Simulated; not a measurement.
# InN2 at 11 levels of theory: results, times and hardware

InN2 has 3 atoms, and is taken here as neutral and with spin multiplicity 4, which need not be its ground state. A run at the CCSDT(Q)/def2-SVP level (54 basis functions) needed 74 s, on 1 thread of an Arm Neoverse V2. Every run below took under five minutes.

Neighbour distances: In–N 1.94 to 2.08 Å. Single points, run with an electronic-structure code. Settings: def2-SVP (54 functions); core potential. Each one ran with 1 thread of an Arm Neoverse V2.

| Method | Energy (hartree) | Correlation energy (hartree) | Wall time | Notes |
| --- | --- | --- | --- | --- |
| PBE | −299.16948 | – | 6.5 s | unrestricted |
| r²SCAN | −299.29929 | – | 16 s | unrestricted |
| HF | −297.81188 | – | 4.2 s | unrestricted |
| B3LYP | −299.34576 | – | 3.5 s | unrestricted |
| PBE0 | −299.15061 | – | 2.8 s | unrestricted |
| ωB97M-V | −299.17815 | – | 14 s | unrestricted |
| B2PLYP | −298.88646 | – | 6.5 s | 11 frozen orbitals; unrestricted |
| MP2 | −298.07395 | −0.29576 | 3.5 s | 11 frozen orbitals; restricted open-shell |
| RPA@PBE | −298.26394 | −0.54498 | 9.5 s | 11 frozen orbitals; unrestricted |
| CCSD(T) | −298.12505 | −0.31317 | 17 s | 11 frozen orbitals; unrestricted |
| CCSDT(Q) | −298.13206 | −0.32017 | 74 s | 11 frozen orbitals; unrestricted |

No ratio to PBE is drawn for the higher levels, because of different settings or searches for a lower state. ⟨S²⟩ of the unrestricted determinant reaches 4.53, against 3.75 for a pure spin state. CCSDT(Q) lies 7.01 millihartree below CCSD(T). The T1 diagnostic reaches 0.091, so coupled cluster is less dependable here than usual.

The CCSDT(Q) run was launched with `dft run in.yaml --threads 1 --pin off --events-out ev --progress --plain --max-ram 2393MiB`.

Each time is the wall time of a single run on a host shared with other jobs, which makes it rough. The program was a development build of December 2026, and later builds may differ in speed. Unless noted, its times include a search for a lower state from other starts. The results hold for the settings shown, and need not be converged.
